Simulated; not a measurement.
# What PBE and PBE0 cost for SnP2H6F4

SnP2H6F4 has 13 atoms, and is taken here with a charge of +1 and with spin multiplicity 2. A run at the PBE0-D4/def2-TZVP level (284 basis functions) finished in 91 s, on 4 threads of an Arm Neoverse V1. Every run below took under five minutes.

Neighbour distances: Sn–P 2.68 Å, Sn–F 1.95 Å, P–H 1.41 Å. Single points, computed with an electronic-structure code. Settings: def2-TZVP (284 functions); unrestricted; no search from other starts; core potential. Each one ran with 4 threads of an Arm Neoverse V1.

| Method | Energy (hartree) | Wall time | Notes |
| --- | --- | --- | --- |
| PBE-D4 | −1299.23355 | 26 s | started from an earlier run |
| B97M-V | −1299.59419 | 2.1 min | started from an earlier run |
| PBE0-D4 | −1299.26574 | 91 s |  |

No ratio to PBE-D4 is drawn for B97M-V or PBE0-D4, because of different settings or a start from an earlier run.

The PBE0-D4 run was launched with `dft run in.yaml --threads 4 --pin off --events-out ev --progress --plain --max-ram 4787MiB`.

Each time is the wall time of a single run on a host shared with other jobs, which makes it rough. The times of the program are those of a development build of December 2026. The results hold for the settings shown, and need not be converged.
